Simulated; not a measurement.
# The cost of calculations on C11H22O

C11H22O (SMILES C=CCCCCCCCCCO) has 34 atoms, and is taken here as neutral and with spin multiplicity 3, which need not be its ground state. A run at the PBE0-D4/def2-SVP level (278 basis functions) took 25 s, on 4 threads of an Arm Neoverse V1. Every run below took under a minute.

Neighbour distances: C–O 1.41 Å, C–C 1.34 to 1.54 Å, O–H 0.97 Å, C–H 1.09 to 1.11 Å. Single points, run with an electronic-structure code. Settings: unrestricted; no search from other starts. Each one ran with 4 threads of an Arm Neoverse V1.

| Method | Basis | Energy (hartree) | Dipole (D) | Wall time | Notes |
| --- | --- | --- | --- | --- | --- |
| PBE | def2-mTZVPP (343 functions) | −506.92345 | 1.36 | 16 s | also forces |
| PBE0-D4 | def2-SVP (278 functions) | −506.51143 | – | 25 s |  |

No cost ratio is given, since the runs differ in settings.

The PBE0-D4/def2-SVP run was launched with `dft run in.yaml --threads 4 --pin off --events-out ev --progress --plain --max-ram 6963MiB`.

Times are wall-clock times, each measured once on a shared host, where other jobs can slow it. The program was a development build of December 2026, and later builds may differ in speed. The results hold for the settings shown, and need not be converged.
